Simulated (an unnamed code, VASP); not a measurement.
# What r²SCAN cost for In3SbAs4

The system is a crystal of composition In3SbAs4. A relaxation of cell and atoms at the r²SCAN+rVV10 level (8 atoms, 4×4×4 k mesh) finished in 59 min in VASP, with 1 MPI rank on an AMD EPYC (Zen 5).

Starting cell: 8 atoms, space group P-43m, edges of 6.361 Å, angles of 90°, 32.17 Å³ per atom. Relaxation of cell and atoms, run with VASP 6.6.1. Settings: plane waves to 600 eV with PAW (As, In_d, Sb); a 4×4×4 k mesh; no spin polarisation. r²SCAN+rVV10 took 59 min with 1 MPI rank on an AMD EPYC (Zen 5). Result: relaxed volume 30.92 Å³/atom, no gap.

The time of r²SCAN+rVV10 includes a first step with PBE, which took 82 s.

Starting cell: 8 atoms, space group P1, edges of 6.328, 6.351 and 6.383 Å, angles of 89.9°, 91.3° and 90.1°, 32.06 Å³ per atom. Relaxation of cell and atoms, run with the unnamed code. Settings: plane waves to 420 eV with PAW; a 4×4×4 k mesh; no spin polarisation; PBEsol. Result: relaxed volume 32.03 Å³/atom, no gap.

Each step of the r²SCAN+rVV10 run was launched with `mpirun -np 1 vasp_std > vasp.out`.

Each time is the wall time of a single run on a host shared with other jobs, which makes it rough. The unnamed code was a development build of December 2026. Results belong to these settings; their convergence is not shown here.
